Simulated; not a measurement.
# C2H3BF2: results and run times by method

C2H3BF2 has 8 atoms, and is taken here as neutral and with spin multiplicity 1. A run at the CCSD(T)/def2-TZVPP level (197 basis functions) took 45 s, on 4 threads of an Arm Neoverse V2.

Neighbour distances: B–F 1.32 Å, C–C 1.20 Å, C–H 1.06 to 1.07 Å, B–H 1.19 Å. No bond of normal length joins BHF2 and C2H2, which come within 3.10 Å. The geometry need not be a minimum. Single points, run with an electronic-structure code. Each one ran with 4 threads of an Arm Neoverse V2.

| Method | Basis | Energy (hartree) | Correlation energy (hartree) | HOMO–LUMO gap (eV) | Wall time | Notes |
| --- | --- | --- | --- | --- | --- | --- |
| BLYP-D4 | def2-TZVPP (197 functions) | −302.66679 | – | – | 1.1 s |  |
| PBE-D4 | def2-TZVPP (197 functions) | −302.37267 | – | – | 1.0 s |  |
| B97M-V | def2-TZVPP (197 functions) | −302.64993 | – | – | 3.4 s |  |
| r²SCAN-D4 | def2-TZVPP (197 functions) | −302.56117 | – | – | 1.9 s |  |
| HF | STO-3G (28 functions) | −296.98958 | – | – | 0.10 s |  |
| B3LYP-D4 | def2-TZVPP (197 functions) | −302.72971 | – | – | 1.4 s |  |
| PBE0-D4 | def2-TZVPP (197 functions) | −302.38349 | – | 8.79 | 1.4 s |  |
| ωB97M-V | def2-TZVPP (197 functions) | −302.61904 | – | – | 4.1 s |  |
| PBE-QIDH | def2-TZVPP (197 functions) | −302.34430 | – | – | 3.0 s | 5 frozen orbitals |
| MP2 | def2-QZVPP (375 functions) | −302.21392 | −0.98170 | – | 8.0 s | 5 frozen orbitals |
| RPA@PBE | def2-TZVPP (197 functions) | −302.58041 | −1.41326 | – | 2.6 s | 5 frozen orbitals |
| CCSD(T) | def2-TZVPP (197 functions) | −302.17849 | −0.95982 | – | 45 s | 5 frozen orbitals |

With matching settings and hardware, PBE-QIDH/def2-TZVPP took about 3.0 times as long as PBE-D4/def2-TZVPP, RPA@PBE/def2-TZVPP about 2.6 times and CCSD(T)/def2-TZVPP about 45 times. No ratio to PBE-D4/def2-TZVPP is drawn for MP2/def2-QZVPP, since the runs differ in settings.

The CCSD(T)/def2-TZVPP run was launched with `dft run in.yaml --threads 4 --pin off --events-out ev --progress --plain --max-ram 9574MiB`.

Times are wall-clock times, each measured once on a host shared with other jobs, which makes it rough. The program was a development build of December 2026, and later builds may differ in speed. Unless noted, its times include a search for a lower state from other starts. The results hold for the settings shown, and need not be converged.
